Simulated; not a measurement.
# Timings for C4H3NO2: r²SCAN, CCSD(T) and more

C4H3NO2 (SMILES O=Cc1ncco1) has 10 atoms, and is taken here as neutral and with spin multiplicity 1. A run at the CCSD(T)/def2-SVP level (113 basis functions) took 27 s, on 2 threads of an Intel Xeon at 2.5 GHz (Skylake/Cascade Lake). Every run below took under a minute.

Neighbour distances: C–O 1.20 to 1.35 Å, C–N 1.30 to 1.37 Å, C–C 1.37 to 1.47 Å, C–H 1.09 to 1.12 Å. Single points, computed with an electronic-structure code. Each one ran with 2 threads of an Intel Xeon at 2.5 GHz (Skylake/Cascade Lake).
- MP2 (def2-TZVPP, 259 functions; 7 frozen orbitals): 18 s; energy −358.76962 hartree, correlation energy −1.27316 hartree
- CCSD(T) (def2-SVP, 113 functions; 7 frozen orbitals): 27 s; energy −358.17504 hartree, correlation energy −1.09640 hartree

No cost ratio is given, since the runs differ in settings.

Another geometry was used too. Neighbour distances: C–O 1.20 to 1.36 Å, C–N 1.31 to 1.35 Å, C–C 1.37 to 1.46 Å, C–H 1.07 to 1.11 Å. Single point, run with an electronic-structure code. Settings: def2-SVP (113 functions); no search from other starts. r²SCAN-D4 took 3.3 s on 2 threads of an Intel Xeon at 2.5 GHz (Skylake/Cascade Lake). Result: energy −358.93394 hartree, HOMO–LUMO gap 3.42 eV.

The CCSD(T)/def2-SVP run was launched with `dft run input.yaml --threads 2 --pin off --max-ram 5220MiB --events-out events.jsonl --progress --plain --runs-dir runs`.

Times are wall-clock times, each measured once on a shared host, where other jobs can slow it. The times of the program are those of a development build of December 2026. Unless noted, its times include a search for a lower state from other starts. Results belong to these settings; their convergence is not shown here.
